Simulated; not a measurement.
# Timings for MgNO: r²SCAN, PBE0 and more

MgNO (SMILES O=[N][Mg]) has 3 atoms, and is taken here as neutral and with spin multiplicity 2. A run at the PBE0/def2-TZVPD level (112 basis functions) finished in 7.8 s, on 2 threads of an Arm Neoverse V2.

Neighbour distances: Mg–N 1.96 Å, N–O 1.23 Å. Single points, computed with an electronic-structure code. Settings: unrestricted. Hardware for each run: 2 threads of an Arm Neoverse V2.

| Method | Basis | Energy (hartree) | Wall time | Notes |
| --- | --- | --- | --- | --- |
| r²SCAN-D4 | def2-SVP (46 functions) | −329.70045 | 0.88 s | no search from other starts |
| HF | STO-3G (19 functions) | −324.61934 | 0.18 s |  |

No ratio is drawn from the two times, since the runs differ in settings. ⟨S²⟩ of the unrestricted determinant reaches 1.67, against 0.75 for a pure spin state.

Another geometry was used too. Neighbour distances: Mg–N 2.12 Å, N–O 1.20 Å. Single point with forces, run with an electronic-structure code. Settings: def2-TZVPD (112 functions); unrestricted. PBE0 took 7.8 s on 2 threads of an Arm Neoverse V2. Result: energy −329.77566 hartree, dipole 2.83 D.

⟨S²⟩ of the unrestricted determinant reaches 1.36, against 0.75 for a pure spin state.

The PBE0/def2-TZVPD run was launched with `dft run input.yaml --threads 2 --pin off --max-ram 4350MiB --events-out events.jsonl --progress --plain --runs-dir runs`.

Each time is the wall time of a single run on a host shared with other jobs, which makes it rough. The program was a development build of December 2026, and later builds may differ in speed. Unless noted, its times include a search for a lower state from other starts. The results hold for the settings shown, and need not be converged.
